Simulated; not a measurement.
What r²SCAN and MP2 cost for C4Li

C4Li (SMILES [Li]1[C]2[C]3[C][C]123) has 5 atoms, and is taken here as neutral and with spin multiplicity 2. A run at the MP2/def2-TZVPP level (143 basis functions) finished in 5.1 s, on 1 thread of an AMD EPYC 7R43 (Zen 3). Every run below took under ten seconds.

Neighbour distances: C–C 1.37 to 1.55 Å, Li–C 1.91 to 2.11 Å. Single points, computed with an electronic-structure code. Settings: unrestricted. Hardware for each run: 1 thread of an AMD EPYC 7R43 (Zen 3).

Method   Basis                       Energy (hartree)  Correlation energy (hartree)  Dipole (D)  Wall time  Notes
PBE0     def2-TZVPD (165 functions)  −159.52331        –                             7.73        8.7 s      also forces
MP2      def2-TZVPP (143 functions)  −159.31840        −0.59582                      –           5.1 s      4 frozen orbitals
CCSD(T)  def2-SVP (65 functions)     −159.05759        −0.51872                      –           9.3 s      4 frozen orbitals

No ratio to PBE0/def2-TZVPD is drawn for MP2/def2-TZVPP or CCSD(T)/def2-SVP, since the runs differ in settings.

Another geometry was used too. Neighbour distances: C–C 1.36 to 1.73 Å, Li–C 1.93 to 1.96 Å. Single point, run with an electronic-structure code. Settings: def2-SVP (65 functions); unrestricted; no search from other starts. r²SCAN-D4 took 3.9 s on 1 thread of an AMD EPYC 7R43 (Zen 3). Result: energy −159.42889 hartree.

The MP2/def2-TZVPP run was launched with:
    dft run input.yaml --threads 1 --pin off --max-ram 2610MiB --events-out events.jsonl --progress --plain --runs-dir runs

Times are wall-clock times, each measured once on a host shared with other jobs, which makes it rough. The program was a development build of December 2026, and later builds may differ in speed. Unless noted, its times include a search for a lower state from other starts. The results hold for the settings shown, and need not be converged.
